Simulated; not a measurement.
# The cost of calculations on AuB32P32

The system is a supercell of composition AuB32P32 with a charge of +1 per cell. A run at the HSE06 level (65 atoms, 1×1×1 shifted k mesh) took 8.6 s, on one NVIDIA GB200 GPU and 8 threads of an Arm Neoverse V2.

Cell: 65 atoms, edges of 9.040 Å, angles of 90°, 11.37 Å³ per atom. Single point with forces, populations and analysis of states, computed with an electronic-structure code. Settings: plane waves to 420 eV with PAW; a 1×1×1 shifted k mesh; no spin polarisation; symmetry off. HSE06 took 8.6 s on one NVIDIA GB200 GPU and 8 threads of an Arm Neoverse V2. Result: largest force 0.366 eV/Å.

At one k point in this cell, the results of HSE06 may be off.

Starting cell: 65 atoms, edges of 9.040 Å, angles of 90°, 11.37 Å³ per atom. Its atoms' positions may differ from those above. Relaxation of the atoms, run with an electronic-structure code. Further output: populations. Settings: plane waves to 420 eV with PAW; a 1×1×1 shifted k mesh; no spin polarisation; symmetry off. PBEsol took 5.3 s on one NVIDIA GB200 GPU and 8 threads of an Arm Neoverse V2. Result: gap 1.58 eV.

The HSE06 run was launched with `dft run in.yaml --threads 8 --pin off --max-ram 118750MiB --runs-dir r --events-out ev --progress --plain --backend cuda --devices 0, --max-vram 170GiB`.

Times are wall-clock times, each measured once on a host shared with other jobs, which makes it rough. Other jobs may have used the GPU too. The times of the program are those of a development build of December 2026. Gaps lie between the cell's highest filled and lowest empty level on the k mesh. The results hold for the settings shown, and need not be converged.
